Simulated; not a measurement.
# C2HAlSe at 4 levels of theory: results, times and hardware

C2HAlSe (SMILES [Al][CH]C#[Se+]) has 5 atoms, and is taken here with a charge of +1 and with spin multiplicity 2. A run at the CCSD(T)/def2-SVP level (83 basis functions) finished in 2.1 min, on 1 thread of an AMD EPYC (Zen 3). Every run below took under five minutes.

Neighbour distances: C–Se 1.71 Å, Al–C 2.05 Å, C–C 1.32 Å, C–H 1.11 Å. Single points, computed with an electronic-structure code. Settings: unrestricted. Hardware for each run: 1 thread of an AMD EPYC (Zen 3).

| Method | Basis | Energy (hartree) | Correlation energy (hartree) | Wall time | Notes |
| --- | --- | --- | --- | --- | --- |
| PBE0 | def2-TZVPD (183 functions) | −2719.97677 | – | 74 s | also forces |
| MP2 | def2-TZVPP (166 functions) | −2718.35410 | −0.56628 | 4.1 min | 16 frozen orbitals |
| CCSD(T) | def2-SVP (83 functions) | −2717.86338 | −0.54544 | 2.1 min | 16 frozen orbitals |

No ratio to PBE0/def2-TZVPD is drawn for MP2/def2-TZVPP or CCSD(T)/def2-SVP, since the runs differ in settings. ⟨S²⟩ of the unrestricted determinant reaches 1.07, against 0.75 for a pure spin state.

Another geometry was used too. Neighbour distances: C–Se 1.68 Å, Al–C 1.99 Å, C–C 1.31 Å, C–H 1.09 Å. Single point, run with an electronic-structure code. Settings: def2-SVP (83 functions); unrestricted; no search from other starts. r²SCAN-D4 took 12 s on 1 thread of an AMD EPYC (Zen 3). Result: energy −2719.93303 hartree.

The CCSD(T)/def2-SVP run was launched with `dft run input.yaml --threads 1 --pin off --max-ram 2610MiB --events-out events.jsonl --progress --plain --runs-dir runs`.

Times are wall-clock times, each measured once on a shared host, where other jobs can slow it. The program was a development build of December 2026, and later builds may differ in speed. Unless noted, its times include a search for a lower state from other starts. Results belong to these settings; their convergence is not shown here.
